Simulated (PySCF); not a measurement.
Timings for NdB3H14O: HF and r²SCAN

NdB3H14O has 19 atoms, and is taken here with a charge of −1 and with spin multiplicity 1. A run at the r²SCAN level (157 basis functions) finished in 18 s in PySCF, on 4 threads of an Arm Neoverse V2, building on an earlier run. Every run below took under a minute.

Neighbour distances include: Nd–O 2.71 Å, Nd–B 2.77 to 2.80 Å, Nd–H 2.59 to 2.64 Å, O–H 0.97 Å. Single points with forces, run with PySCF 2.14.0. Settings: Nd lcecp-0-SVP with ECP50, B def2-SVP, H def2-SVP, O def2-SVP (157 functions); density fitting; 4 f electrons in the core, outside the multiplicity; started from an earlier run. Each one ran with 4 threads of an Arm Neoverse V2.

Method  Energy (hartree)  HOMO–LUMO gap (eV)  Wall time
r²SCAN  −185.88993        5.95                18 s
HF      −184.43773        11.99               4.3 s

No ratio is drawn from the two times, because of a start from an earlier run.

The r²SCAN run was launched with:
    OMP_NUM_THREADS=4 python run.py

Each time is the wall time of a single run on a shared host, where other jobs can slow it. The results hold for the settings shown, and need not be converged.
